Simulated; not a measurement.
Timings for C6H10BN: r²SCAN, CCSD(T) and more

C6H10BN (SMILES C#CC1CCCB1N) has 18 atoms, and is taken here as neutral and with spin multiplicity 1. A run at the CCSD(T)/def2-SVP level (162 basis functions) finished in 57 s, on 4 threads of an Arm Neoverse V1.

Neighbour distances include: C–C 1.22 to 1.55 Å, B–N 1.39 Å, B–C 1.59 to 1.61 Å, N–H 1.01 to 1.02 Å. Single points, run with an electronic-structure code. Hardware for each run: 4 threads of an Arm Neoverse V1.

Method   Basis                       Energy (hartree)  Correlation energy (hartree)  Wall time  Notes
MP2      def2-TZVPP (388 functions)  −313.56463        −1.28933                      13 s       8 frozen orbitals
CCSD(T)  def2-SVP (162 functions)    −313.10360        −1.17004                      57 s       8 frozen orbitals

No cost ratio is given, since the runs differ in settings.

Another geometry was used too. Neighbour distances include: C–C 1.20 to 1.54 Å, B–N 1.38 Å, B–C 1.59 to 1.61 Å, N–H 1.01 Å. Single point, run with an electronic-structure code. Settings: def2-SVP (162 functions); no search from other starts. r²SCAN-D4 took 2.3 s on 4 threads of an Arm Neoverse V1. Result: energy −313.82626 hartree.

The CCSD(T)/def2-SVP run was launched with:
    dft run input.yaml --threads 4 --pin off --max-ram 7830MiB --events-out events.jsonl --progress --plain --runs-dir runs

Each time is the wall time of a single run on a shared host, where other jobs can slow it. The times of the program are those of a development build of December 2026. Unless noted, its times include a search for a lower state from other starts. The results hold for the settings shown, and need not be converged.
